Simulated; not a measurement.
# How long does CCSD(T) take for NaAlH2O?

NaAlH2O has 5 atoms, and is taken here as neutral and with spin multiplicity 1. A run at the CCSD(T)/def2-TZVPP level (133 basis functions) took 13 s, on 2 threads of an Arm Neoverse V1. Every run below took under a minute.

Neighbour distances: Na–Al 2.89 Å, Al–O 1.73 Å, Al–H 1.63 Å, O–H 0.96 Å. Single points, run with an electronic-structure code. Settings: def2-TZVPP (133 functions). Hardware for each run: 2 threads of an Arm Neoverse V1.
- PBE-D4: 1.6 s; energy −480.89629 hartree
- r²SCAN-D4: 3.2 s; energy −481.12953 hartree
- B3LYP-D4: 2.4 s; energy −481.27296 hartree
- PBE0-D4: 1.8 s; energy −480.93087 hartree, HOMO–LUMO gap 3.36 eV
- ωB97M-V: 7.0 s; energy −481.16898 hartree
- CCSD(T) (7 frozen orbitals): 13 s; energy −480.41100 hartree, correlation energy −0.53338 hartree

At the same numerical settings on the same kind of machine, r²SCAN-D4 took about 2.0 times as long as PBE-D4, ωB97M-V about 4.4 times and CCSD(T) about 7.8 times.

The CCSD(T) run was launched with `dft run in.yaml --threads 2 --pin off --events-out ev --progress --plain --max-ram 4352MiB`.

Each time is the wall time of a single run on a shared host, where other jobs can slow it. The program was a development build of December 2026, and later builds may differ in speed. Unless noted, its times include a search for a lower state from other starts. Results belong to these settings; their convergence is not shown here.
